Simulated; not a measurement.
Timings for CH2BSi: r²SCAN and PBE0

CH2BSi (SMILES B#[Si][CH2]) has 5 atoms, and is taken here as neutral and with spin multiplicity 2. A geometry optimisation at the PBE0-D4/def2-TZVP level (111 basis functions) needed 84 s, on 2 threads of an Intel Xeon 6975P-C (Granite Rapids). Every run below took under five minutes.

Neighbour distances at the start: Si–C 1.76 Å, B–Si 1.83 Å, C–H 1.08 Å. Geometry optimisations, run with an electronic-structure code. Settings: unrestricted.

Method     Basis                      Energy (hartree)  Dipole (D)  Wall time  Hardware
r²SCAN-D4  STO-3G (21 functions)      −349.26663        0.89        2.1 min    1 thread, Intel Xeon Platinum 8259CL (Cascade Lake)
PBE0-D4    def2-TZVP (111 functions)  −353.30320        1.52        84 s       2 threads, Intel Xeon 6975P-C (Granite Rapids)

No cost ratio is given, since the runs differ in hardware and settings.

The PBE0-D4/def2-TZVP run was launched with:
    dft run in.yaml --threads 2 --pin off --events-out ev --progress --plain --max-ram 4352MiB

Times are wall-clock times, each measured once on a host shared with other jobs, which makes it rough. The times of the program are those of a development build of December 2026. Unless noted, its times include a search for a lower state from other starts. The results hold for the settings shown, and need not be converged.
